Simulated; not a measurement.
# What HF and r²SCAN cost for CH5GaOTe

CH5GaOTe (SMILES [CH3][GaH-]1[O][TeH+]1) has 9 atoms, and is taken here as neutral and with spin multiplicity 1. A run at the r²SCAN-D4/def2-SVP level (111 basis functions) took 2.0 s, on 2 threads of an Arm Neoverse V2. Every run below took under ten seconds.

Neighbour distances include: Ga–Te 2.85 Å, Te–O 2.00 Å, Ga–O 1.81 Å, Ga–C 2.02 Å. Single points, computed with an electronic-structure code. Each run used 2 threads of an Arm Neoverse V2.

| Method | Basis | Energy (hartree) | Wall time | Notes |
| --- | --- | --- | --- | --- |
| r²SCAN-D4 | def2-SVP (111 functions) | −2308.89705 | 2.0 s | no search from other starts; core potential |
| HF | STO-3G (60 functions) | −8562.15632 | 0.56 s |  |

No ratio is drawn from the two times, since the runs differ in settings.

The r²SCAN-D4/def2-SVP run was launched with `dft run input.yaml --threads 2 --pin off --max-ram 4350MiB --events-out events.jsonl --progress --plain --runs-dir runs`.

Times are wall-clock times, each measured once on a host shared with other jobs, which makes it rough. The program was a development build of December 2026, and later builds may differ in speed. Unless noted, its times include a search for a lower state from other starts. The results hold for the settings shown, and need not be converged.
